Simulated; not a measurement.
# CH4AlS: results and run times by method

CH4AlS (SMILES C#[S][AlH3-]) has 7 atoms, and is taken here with a charge of −1 and with spin multiplicity 1. A run at the r²SCAN-D4/def2-SVPD level (103 basis functions) finished in 1.7 s, on 2 threads of an Arm Neoverse V1.

Neighbour distances: Al–S 2.34 Å, C–S 1.66 Å, Al–H 1.59 to 1.60 Å, C–H 1.14 Å. Single points, computed with an electronic-structure code. Each run used 2 threads of an Arm Neoverse V1.

| Method | Basis | Energy (hartree) | Wall time | Notes |
| --- | --- | --- | --- | --- |
| r²SCAN-D4 | def2-SVPD (103 functions) | −680.79019 | 1.7 s | no search from other starts |
| HF | STO-3G (27 functions) | −671.67918 | 0.10 s |  |

No cost ratio is given, since the runs differ in settings.

The r²SCAN-D4/def2-SVPD run was launched with `dft run input.yaml --threads 2 --pin off --max-ram 4350MiB --events-out events.jsonl --progress --plain --runs-dir runs`.

Each time is the wall time of a single run on a host shared with other jobs, which makes it rough. The program was a development build of December 2026, and later builds may differ in speed. Unless noted, its times include a search for a lower state from other starts. Results belong to these settings; their convergence is not shown here.
